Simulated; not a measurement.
# Zr3Hg: results and run times by method

The system is a crystal of composition Zr3Hg. A relaxation of cell and atoms at the r²SCAN level (8 atoms, 8×8×8 k mesh) needed 1.9 min, on 1 thread of an Intel Xeon 6975P-C (Granite Rapids). Every run below took under five minutes.

Starting cell: 8 atoms, space group Pm-3n, edges of 5.591 Å, angles of 90°, 21.85 Å³ per atom. Relaxations of cell and atoms, run with an electronic-structure code. Settings: an 8×8×8 k mesh; no spin polarisation.

| Method | Basis | Relaxed volume (Å³/atom) | Gap (eV) | Wall time | Hardware |
| --- | --- | --- | --- | --- | --- |
| PBE | PAW, 420 eV | 21.91 | none | 4.6 min | 1 thread, Intel Xeon at 2.5 GHz (Skylake/Cascade Lake) |
| r²SCAN | PAW, 500 eV | 21.76 | none | 1.9 min | 1 thread, Intel Xeon 6975P-C (Granite Rapids) |

No ratio is drawn from the two times, since the runs differ in hardware and settings.

The r²SCAN run was launched with `dft run input.yaml --threads 1 --pin off --max-ram 2560MiB --backend cpu --events-out ev --progress --plain --runs-dir out`.

Times are wall-clock times, each measured once on a host shared with other jobs, which makes it rough. The times of the program are those of a development build of December 2026. The results hold for the settings shown, and need not be converged.
